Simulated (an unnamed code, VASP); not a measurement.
# MoTeO: results and run times by method

The system is a slab of composition MoTeO. A run at the HSE06 level (3 atoms, 6×6×1 k mesh) needed 48 s in the unnamed code, on one NVIDIA H100 GPU and 2 threads of an AMD EPYC 7R13 (Zen 3).

Cell: 3 atoms, edges of 3.229, 3.229 and 29.973 Å, angles of 90°, 90° and 120°. Single points with forces and stress, run with the unnamed code. Settings: no spin polarisation.

| Method | Basis | k mesh | Gap (eV) | Largest force (eV/Å) | Wall time | Hardware | Notes |
| --- | --- | --- | --- | --- | --- | --- | --- |
| PBE | PAW, 420 eV | 12×12×1 | none | 0.325 | 7.9 s | 2 threads, AMD EPYC 7R13 (Zen 3) | also bands on a path |
| r²SCAN | PAW, 500 eV | 12×12×1 | none | 0.001 | 13 s | 2 threads, AMD EPYC 7R13 (Zen 3) | also bands on a path |
| HSE06 | PAW, 420 eV | 6×6×1 | none | 0.349 | 48 s | 1 × NVIDIA H100 + 2 threads, AMD EPYC 7R13 (Zen 3) | also bands on a path and fields on a grid |
| PBE0 | PAW, 420 eV | 6×6×1 | none | 0.317 | 53 s | 1 × NVIDIA H100 + 2 threads, AMD EPYC 7R13 (Zen 3) |  |

No ratio to PBE is drawn for r²SCAN, HSE06 or PBE0, since the runs differ in hardware or settings.

The cell is the same as above. Single points with forces and stress, run with VASP 6.6.1. Settings: no spin polarisation.

| Method | Basis | k mesh | Gap (eV) | Largest force (eV/Å) |
| --- | --- | --- | --- | --- |
| PBE | PAW (Mo_sv, O, Te), 520 eV | 9×9×1 | none | 0.329 |
| r²SCAN | PAW (Mo_sv, O, Te), 580 eV | 6×6×1 | none | 0.195 |
| PBE0 | PAW (Mo_sv, O, Te), 520 eV | 6×6×1 | none | 0.314 |

r²SCAN and PBE0 include a first step with PBE.

The starting cell is the same as above. Relaxation of the atoms and part of the cell, run with the unnamed code. Further output: fields on a grid. Settings: plane waves to 420 eV with PAW; a 6×6×1 k mesh; no spin polarisation. HSE06 took 3.5 min on one NVIDIA H100 GPU and 2 threads of an AMD EPYC 7R13 (Zen 3). Result: no gap.

Another structure of this composition, at the start: 3 atoms, edges of 3.222, 3.222 and 29.973 Å, angles of 90°, 90° and 120°. Relaxations of the atoms and part of the cell, run with the unnamed code. Settings: a 12×12×1 k mesh; no spin polarisation. Each one ran with one NVIDIA H100 GPU and 2 threads of an AMD EPYC 7R13 (Zen 3).

| Method | Basis | Gap (eV) | Wall time |
| --- | --- | --- | --- |
| PBEsol | PAW, 420 eV | none | 11 s |
| r²SCAN | PAW, 500 eV | none | 9.7 s |

No ratio is drawn from the two times, since the runs differ in settings.

Each step of the PBE0 (VASP) run was launched with `mpirun -np 1 vasp_std > vasp.out`.

Times are wall-clock times, each measured once on a host shared with other jobs, which makes it rough. Other jobs may have used the GPU too. The unnamed code was a development build of December 2026, and later builds may differ in speed. The results hold for the settings shown, and need not be converged.
